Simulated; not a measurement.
SiNHOBrF: results and run times by method

SiNHOBrF (SMILES F[Si]1(Br)NO1) has 6 atoms, and is taken here as neutral and with spin multiplicity 1. A run at the CCSD(T)/def2-SVP level (97 basis functions) took 6.9 s, on 1 thread of an AMD EPYC 9R45 (Zen 5).

Neighbour distances include: Si–Br 2.17 Å, Si–F 1.60 Å, Si–O 1.64 Å, Si–N 1.71 Å. Single points, run with an electronic-structure code. Hardware for each run: 1 thread of an AMD EPYC 9R45 (Zen 5).

Method   Basis                       Energy (hartree)  Correlation energy (hartree)  HOMO–LUMO gap (eV)  Dipole (D)  Wall time  Notes
PBE0     def2-TZVPD (226 functions)  −3093.59682       –                             6.78                2.54        7.8 s      also forces
MP2      def2-TZVPP (197 functions)  −3091.93080       −1.07638                      –                   –           4.2 s      17 frozen orbitals
CCSD(T)  def2-SVP (97 functions)     −3091.01170       −0.89146                      –                   –           6.9 s      17 frozen orbitals

No ratio to PBE0/def2-TZVPD is drawn for MP2/def2-TZVPP or CCSD(T)/def2-SVP, since the runs differ in settings.

Another geometry was used too. Neighbour distances include: Si–Br 2.16 Å, Si–F 1.58 Å, Si–O 1.62 Å, Si–N 1.70 Å. Single point, run with an electronic-structure code. Settings: def2-SVP (97 functions); no search from other starts. r²SCAN-D4 took 1.0 s on 1 thread of an AMD EPYC 9R45 (Zen 5). Result: energy −3093.39124 hartree.

The CCSD(T)/def2-SVP run was launched with:
    dft run input.yaml --threads 1 --pin off --max-ram 2610MiB --events-out events.jsonl --progress --plain --runs-dir runs

Times are wall-clock times, each measured once on a host shared with other jobs, which makes it rough. The program was a development build of December 2026, and later builds may differ in speed. Unless noted, its times include a search for a lower state from other starts. The results hold for the settings shown, and need not be converged.
